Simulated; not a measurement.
# Timings for C4CuO4: PBE, PBE0 and more

C4CuO4 has 9 atoms, and is taken here with a charge of +1 and with spin multiplicity 3, which need not be its ground state. A run at the PBE0-D4/def2-TZVP level (293 basis functions) needed 2.9 min, on 4 threads of an Arm Neoverse N1.

Neighbour distances: Cu–C 2.00 Å, C–O 1.12 Å. Single points, computed with an electronic-structure code. Settings: def2-TZVP (293 functions); unrestricted; no search from other starts. Each one ran with 4 threads of an Arm Neoverse N1.

| Method | Energy (hartree) | Wall time | Notes |
| --- | --- | --- | --- |
| PBE-D4 | −2092.91634 | 40 s | started from an earlier run |
| r²SCAN-D4 | −2093.39976 | 77 s | started from an earlier run |
| PBE0-D4 | −2092.87758 | 2.9 min |  |

No ratio to PBE-D4 is drawn for r²SCAN-D4 or PBE0-D4, because of different settings or a start from an earlier run.

The PBE0-D4 run was launched with `dft run in.yaml --threads 4 --pin off --events-out ev --progress --plain --max-ram 4787MiB`.

Each time is the wall time of a single run on a host shared with other jobs, which makes it rough. The times of the program are those of a development build of December 2026. The results hold for the settings shown, and need not be converged.
